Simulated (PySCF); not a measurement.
# How long does ωB97X take for C6H6FNO2?

C6H6FNO2 (SMILES COc1ccc[n+]([O-])c1F) has 16 atoms, and is taken here as neutral and with spin multiplicity 1. An NMR calculation at the ωB97X/ANO-RCC-VDZP level (170 basis functions) finished in 73 s in PySCF, on 1 thread of an Arm Neoverse V1. Every run below took under five minutes.

Neighbour distances include: N–O 1.25 Å, C–F 1.34 Å, C–O 1.35 to 1.41 Å, C–N 1.36 Å. NMR calculations, computed with PySCF 2.14.0 (with in-house routines). Settings: density fitting. Hardware for each run: 1 thread of an Arm Neoverse V1.
- revPBE (6-31++G**, 216 functions): 47 s; mean C shielding 81.6 ppm, mean H shielding 26.38 ppm, HOMO–LUMO gap 3.50 eV
- CAM-B3LYP (pcSseg-0, 102 functions; also field gradients and fields on a grid): 24 s; mean C shielding 59.9 ppm, mean H shielding 27.53 ppm, HOMO–LUMO gap 7.37 eV
- ωB97X (ANO-RCC-VDZP, 170 functions; also field gradients): 73 s; mean C shielding 70.7 ppm, mean H shielding 26.23 ppm, HOMO–LUMO gap 9.47 eV

No ratio to revPBE/6-31++G** is drawn for CAM-B3LYP/pcSseg-0 or ωB97X/ANO-RCC-VDZP, since the runs differ in settings.

Times are wall-clock times, each measured once on a host shared with other jobs, which makes it rough. Results belong to these settings; their convergence is not shown here.
